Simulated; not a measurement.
# Timings for C4H6BBr: r²SCAN and PBE0

C4H6BBr (SMILES CC#CB(C)Br) has 12 atoms, and is taken here as neutral and with spin multiplicity 3, which need not be its ground state. A run at the PBE0/def2-SVPD level (189 basis functions) needed 34 s, on 4 threads of an Arm Neoverse V1. Every run below took under a minute.

Neighbour distances: B–Br 1.93 Å, C–C 1.22 to 1.45 Å, B–C 1.51 to 1.56 Å, C–H 1.10 to 1.11 Å. Single point, computed with an electronic-structure code. Settings: def2-SVPD (189 functions); unrestricted. PBE0 took 34 s on 4 threads of an Arm Neoverse V1. Result: energy −2753.93850 hartree.

Another geometry was used too. Neighbour distances: B–Br 1.90 Å, C–C 1.21 to 1.44 Å, B–C 1.50 to 1.58 Å, C–H 1.09 Å. Single point, computed with an electronic-structure code. Settings: def2-SVP (132 functions); unrestricted; no search from other starts. r²SCAN-D4 took 6.9 s on 4 threads of an Arm Neoverse V1. Result: energy −2754.33256 hartree.

The PBE0/def2-SVPD run was launched with `dft run input.yaml --threads 4 --pin off --max-ram 7830MiB --events-out events.jsonl --progress --plain --runs-dir runs`.

Each time is the wall time of a single run on a host shared with other jobs, which makes it rough. The program was a development build of December 2026, and later builds may differ in speed. Unless noted, its times include a search for a lower state from other starts. Results belong to these settings; their convergence is not shown here.
